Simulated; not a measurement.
# How long does CCSDT(Q) take for TiHCl?

TiHCl has 3 atoms, and is taken here with a charge of +1 and with spin multiplicity 4, which need not be its ground state. A run at the CCSDT(Q)/def2-SVP level (54 basis functions) took 1.8 min, on 1 thread of an Arm Neoverse V1.

Neighbour distances: Ti–Cl 2.25 Å, Ti–H 1.81 Å. Single points, run with an electronic-structure code. Settings: def2-SVP (54 functions); unrestricted. Each run used 1 thread of an Arm Neoverse V1.

| Method | Energy (hartree) | Correlation energy (hartree) | Wall time | Notes |
| --- | --- | --- | --- | --- |
| BLYP | −1309.65765 | – | 27 s |  |
| PBE | −1309.21648 | – | 41 s |  |
| r²SCAN | −1309.58225 | – | 74 s | also forces |
| HF | −1307.98116 | – | 6.5 s |  |
| B3LYP | −1309.66843 | – | 20 s |  |
| HSE06 | −1309.27030 | – | 25 s |  |
| ωB97M-V | −1309.54998 | – | 2.4 min | also forces |
| B2PLYP | −1309.23720 | – | 29 s | 14 frozen orbitals |
| RPA@PBE | −1308.26831 | −0.34866 | 27 s | 14 frozen orbitals |
| CCSD(T) | −1308.16229 | −0.18113 | 47 s | 14 frozen orbitals; also forces |
| CCSDT(Q) | −1308.16430 | −0.18314 | 1.8 min | 14 frozen orbitals |

No ratio to PBE is drawn for the higher levels, because of different settings or searches for a lower state. CCSDT(Q) lies 2.01 millihartree below CCSD(T).

The CCSDT(Q) run was launched with `dft run in.yaml --threads 1 --pin off --events-out ev --progress --plain --max-ram 2393MiB`.

Each time is the wall time of a single run on a shared host, where other jobs can slow it. The times of the program are those of a development build of December 2026. Unless noted, its times include a search for a lower state from other starts. Results belong to these settings; their convergence is not shown here.
